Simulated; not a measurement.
# How long does r²SCAN take for LiW2InO8?

The system is a periodic cell of composition LiW2InO8. A run at the r²SCAN level (24 atoms, 3×3×4 k mesh) took 91 s, on 1 thread of an Arm Neoverse V2. Every run below took under five minutes.

Cell: 24 atoms, space group C2/c, edges of 7.649, 7.649 and 5.097 Å, angles of 91°, 91° and 101.1°, 12.19 Å³ per atom. Single points with forces, stress, populations and field gradients, run with an electronic-structure code. Settings: a 3×3×4 k mesh; no spin polarisation. Each run used 1 thread of an Arm Neoverse V2.

| Method | Basis | Gap (eV) | Pressure (GPa) | Largest force (eV/Å) | Wall time | Notes |
| --- | --- | --- | --- | --- | --- | --- |
| PBE | PAW, 420 eV | 2.95 | −5.8 | 1.033 | 47 s |  |
| r²SCAN | PAW, 500 eV | 3.31 | −11.8 | 1.442 | 91 s | also fields on a grid |

No cost ratio is given, since the runs differ in settings. The forces show that the atoms are well away from equilibrium.

The r²SCAN run was launched with `dft run input.yaml --threads 1 --pin off --max-ram 2560MiB --backend cpu --events-out ev --progress --plain --runs-dir out`.

Times are wall-clock times, each measured once on a host shared with other jobs, which makes it rough. The program was a development build of December 2026, and later builds may differ in speed. Gaps are read on the k mesh, which can miss the band edges. The results hold for the settings shown, and need not be converged.
